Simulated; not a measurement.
Timings for Ti15PO32: PBE and r²SCAN

The system is a supercell of composition Ti15PO32 with a charge of +1 per cell. A run at the r²SCAN level (48 atoms, 3×3×3 k mesh) took 2.1 min, on 4 threads of an Intel Xeon Platinum 8259CL (Cascade Lake). Every run below took under ten minutes.

Starting cell: 48 atoms, edges of 8.573, 7.778 and 8.573 Å, angles of 111.9°, 111.1° and 109.4°, 8.68 Å³ per atom. Relaxation of the atoms, computed with an electronic-structure code. Further output: populations, fields on a grid and field gradients. Settings: plane waves to 420 eV with PAW; a 3×3×3 k mesh; no spin polarisation. PBE took 5.3 min on 4 threads of an Intel Xeon Platinum 8259CL (Cascade Lake). Result: gap 2.03 eV.

Cell: 48 atoms, edges of 8.573, 7.778 and 8.573 Å, angles of 111.9°, 111.1° and 109.4°, 8.68 Å³ per atom. Its atoms' positions may differ from those above. Single point with forces, stress, populations, fields on a grid and field gradients, computed with an electronic-structure code. Settings: plane waves to 500 eV with PAW; a 3×3×3 k mesh; no spin polarisation. r²SCAN took 2.1 min on 4 threads of an Intel Xeon Platinum 8259CL (Cascade Lake). Result: gap 2.36 eV, largest force 0.271 eV/Å.

The r²SCAN run was launched with:
    dft run input.yaml --threads 4 --pin off --max-ram 8192MiB --backend cpu --events-out ev --progress --plain --runs-dir out

Each time is the wall time of a single run on a host shared with other jobs, which makes it rough. The times of the program are those of a development build of December 2026. Gaps lie between the cell's highest filled and lowest empty level on the k mesh. The results hold for the settings shown, and need not be converged.
